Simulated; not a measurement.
# The cost of calculations on C3H12SeSi

C3H12SeSi has 17 atoms, and is taken here as neutral and with spin multiplicity 1. A run at the CCSD(T)/def2-TZVPP level (351 basis functions) took 18 s, on one NVIDIA H100 GPU and 5 threads of an AMD EPYC 7R13 (Zen 3).

Neighbour distances: Si–Se 2.79 Å, Si–C 1.86 to 1.89 Å, Se–H 1.47 Å, C–H 1.09 to 1.10 Å. No bond of normal length joins C3H10SeSi, H and H, which come within 0.88 Å. The geometry comes from a search for a transition state. Single points, computed with an electronic-structure code.

| Method | Basis | Energy (hartree) | Correlation energy (hartree) | HOMO–LUMO gap (eV) | Wall time | Hardware | Notes |
| --- | --- | --- | --- | --- | --- | --- | --- |
| LDA | def2-TZVPP (351 functions) | −2806.83844 | – | – | 19 s | 1 × NVIDIA H100 + 5 threads, AMD EPYC 7R13 (Zen 3) |  |
| PBE-D4 | def2-TZVPP (351 functions) | −2811.92309 | – | – | 13 s | 1 × NVIDIA H100 + 5 threads, AMD EPYC 7R13 (Zen 3) |  |
| B97M-V | def2-TZVPP (351 functions) | −2812.09368 | – | – | 16 s | 1 × NVIDIA H100 + 5 threads, AMD EPYC 7R13 (Zen 3) |  |
| r²SCAN-D4 | def2-TZVPP (351 functions) | −2812.49198 | – | – | 18 s | 1 × NVIDIA H100 + 5 threads, AMD EPYC 7R13 (Zen 3) |  |
| HF | STO-3G (54 functions) | −2778.21718 | – | – | 0.50 s | 5 threads, AMD EPYC 7R13 (Zen 3) |  |
| B3LYP-D4 | def2-TZVPP (351 functions) | −2812.69195 | – | – | 15 s | 1 × NVIDIA H100 + 5 threads, AMD EPYC 7R13 (Zen 3) |  |
| PBE0-D4 | def2-TZVPP (351 functions) | −2812.05291 | – | 5.61 | 20 s | 1 × NVIDIA H100 + 5 threads, AMD EPYC 7R13 (Zen 3) |  |
| ωB97M-V | def2-TZVPP (351 functions) | −2812.34797 | – | – | 16 s | 1 × NVIDIA H100 + 5 threads, AMD EPYC 7R13 (Zen 3) |  |
| B2PLYP | def2-TZVPP (351 functions) | −2811.96896 | – | – | 17 s | 1 × NVIDIA H100 + 5 threads, AMD EPYC 7R13 (Zen 3) | 17 frozen orbitals |
| MP2 | def2-QZVPP (690 functions) | −2810.75331 | −1.34025 | – | 21 s | 1 × NVIDIA H100 + 5 threads, AMD EPYC 7R13 (Zen 3) | 17 frozen orbitals |
| RPA@PBE | def2-TZVPP (351 functions) | −2810.95389 | −1.67079 | – | 17 s | 1 × NVIDIA H100 + 5 threads, AMD EPYC 7R13 (Zen 3) | 17 frozen orbitals |
| CCSD(T) | def2-TZVPP (351 functions) | −2810.44450 | −1.09402 | – | 18 s | 1 × NVIDIA H100 + 5 threads, AMD EPYC 7R13 (Zen 3) | 17 frozen orbitals |

No ratio to PBE-D4/def2-TZVPP is drawn for the higher levels, because of different settings or a GPU on a shared host. A busy host probably lengthened several of these runs.

The CCSD(T)/def2-TZVPP run was launched with `dft run in.yaml --threads 5 --pin off --events-out ev --progress --plain --max-ram 66560MiB --backend cuda --devices 0, --max-vram 37GiB`.

Times are wall-clock times, each measured once on a shared host, where other jobs can slow it. Other jobs may have used the GPU too. The program was a development build of December 2026, and later builds may differ in speed. Unless noted, its times include a search for a lower state from other starts. Results belong to these settings; their convergence is not shown here.
